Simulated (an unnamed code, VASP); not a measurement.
# What HSE06 cost for PtCu2

The system is a crystal of composition PtCu2. A run at the HSE06 level (3 atoms, 3×3×3 k mesh) took 19 min in VASP, with 1 MPI rank on an AMD EPYC (Zen 3).

Starting cell: 3 atoms, space group Fm-3m, edges of 4.477 Å, angles of 60°, 21.15 Å³ per atom. Relaxation of cell and atoms, computed with the unnamed code. Settings: plane waves to 500 eV with PAW; a 6×6×6 k mesh; no spin polarisation; r²SCAN. Result: relaxed volume 15.76 Å³/atom, no gap.

Another cell: 3 atoms, space group Fm-3m, edges of 3.952 Å, angles of 60°, 14.55 Å³ per atom. Single point with populations, computed with VASP 6.6.1. Settings: plane waves to 520 eV with PAW (Cu, Pt); a 3×3×3 k mesh; spin-polarised. HSE06 took 19 min with 1 MPI rank on an AMD EPYC (Zen 3). Result: gap 2.09 eV, pressure 14.8 GPa, net moment 0.03 μB.

The time of HSE06 includes a first step with PBE, which took 17 s.

Each step of the HSE06 run was launched with `mpirun -np 1 vasp_std > vasp.out`.

Times are wall-clock times, each measured once on a shared host, where other jobs can slow it. Gaps are read on the k mesh, which can miss the band edges. The results hold for the settings shown, and need not be converged.
